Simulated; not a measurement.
# CH3BFSn: results and run times by method

CH3BFSn (SMILES C[B]=[Sn][F]) has 7 atoms, and is taken here as neutral and with spin multiplicity 2. A run at the r²SCAN-D4/def2-SVP level (83 basis functions) finished in 2.8 s, on 2 threads of an Arm Neoverse V2. Every run below took under ten seconds.

Neighbour distances: Sn–F 2.09 Å, B–Sn 2.25 Å, B–C 1.53 Å, C–H 1.09 Å. Single points, run with an electronic-structure code. Settings: unrestricted. Each one ran with 2 threads of an Arm Neoverse V2.

| Method | Basis | Energy (hartree) | Wall time | Notes |
| --- | --- | --- | --- | --- |
| r²SCAN-D4 | def2-SVP (83 functions) | −378.72284 | 2.8 s | no search from other starts; core potential |
| HF | STO-3G (45 functions) | −6124.72140 | 3.9 s |  |

No ratio is drawn from the two times, since the runs differ in settings.

The r²SCAN-D4/def2-SVP run was launched with `dft run input.yaml --threads 2 --pin off --max-ram 4350MiB --events-out events.jsonl --progress --plain --runs-dir runs`.

Each time is the wall time of a single run on a host shared with other jobs, which makes it rough. The times of the program are those of a development build of December 2026. Unless noted, its times include a search for a lower state from other starts. Results belong to these settings; their convergence is not shown here.
